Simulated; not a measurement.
# What PBE and RPA@PBE cost for Be3Br4

Be3Br4 has 7 atoms, and is taken here with a charge of +1 and with spin multiplicity 2. A run at the RPA@PBE/def2-TZVP level (249 basis functions) needed 20 s, on 4 threads of an Intel Xeon at 2.5 GHz, building on an earlier run. Every run below took under a minute.

Neighbour distances: Be–Br 1.96 to 2.25 Å, Be–Be 2.10 Å. Single points, computed with an electronic-structure code. Settings: def2-TZVP (249 functions); unrestricted; no search from other starts; started from an earlier run. Each one ran with 4 threads of an Intel Xeon at 2.5 GHz.

| Method | Energy (hartree) | Correlation energy (hartree) | Wall time | Notes |
| --- | --- | --- | --- | --- |
| PBE-D4 | −10339.20481 | – | 12 s | also forces |
| r²SCAN-D4 | −10340.75944 | – | 32 s |  |
| HF | −10333.58611 | – | 25 s |  |
| PBE0-D4 | −10339.58114 | – | 30 s |  |
| B2PLYP | −10339.26809 | – | 42 s | 36 frozen orbitals |
| MP2 | −10334.86516 | −1.27905 | 26 s | 36 frozen orbitals |
| RPA@PBE | −10335.46858 | −1.96148 | 20 s | 36 frozen orbitals |

No ratio to PBE-D4 is drawn for the higher levels, since the runs differ in settings.

The RPA@PBE run was launched with `dft run in.yaml --threads 4 --pin off --events-out ev --progress --plain --max-ram 4787MiB`.

Each time is the wall time of a single run on a host shared with other jobs, which makes it rough. The program was a development build of December 2026, and later builds may differ in speed. Results belong to these settings; their convergence is not shown here.
